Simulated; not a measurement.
Timings for Al2H6O6: PBE and PBE0

Al2H6O6 has 14 atoms, and is taken here with a charge of −1 and with spin multiplicity 2. A run at the PBE0-D4/def2-TZVPD level (380 basis functions) needed 83 s, on 4 threads of an Intel Xeon Platinum 8259CL (Cascade Lake), building on an earlier run.

Neighbour distances: Al–Al 2.65 Å, Al–O 1.74 to 1.92 Å, Al–H 1.61 Å, O–H 0.96 to 1.01 Å. No bond of normal length joins Al2H5O5 and HO, which come within 1.64 Å. Single points, computed with an electronic-structure code. Settings: def2-TZVPD (380 functions); unrestricted; no search from other starts; started from an earlier run. Each run used 4 threads of an Intel Xeon Platinum 8259CL (Cascade Lake).

Method   Energy (hartree)  Wall time
PBE-D4   −939.66745        38 s
PBE0-D4  −939.70827        83 s

No cost ratio is given, because of a start from an earlier run.

The PBE0-D4 run was launched with:
    dft run in.yaml --threads 4 --pin off --events-out ev --progress --plain --max-ram 8704MiB

Times are wall-clock times, each measured once on a host shared with other jobs, which makes it rough. The times of the program are those of a development build of December 2026. The results hold for the settings shown, and need not be converged.
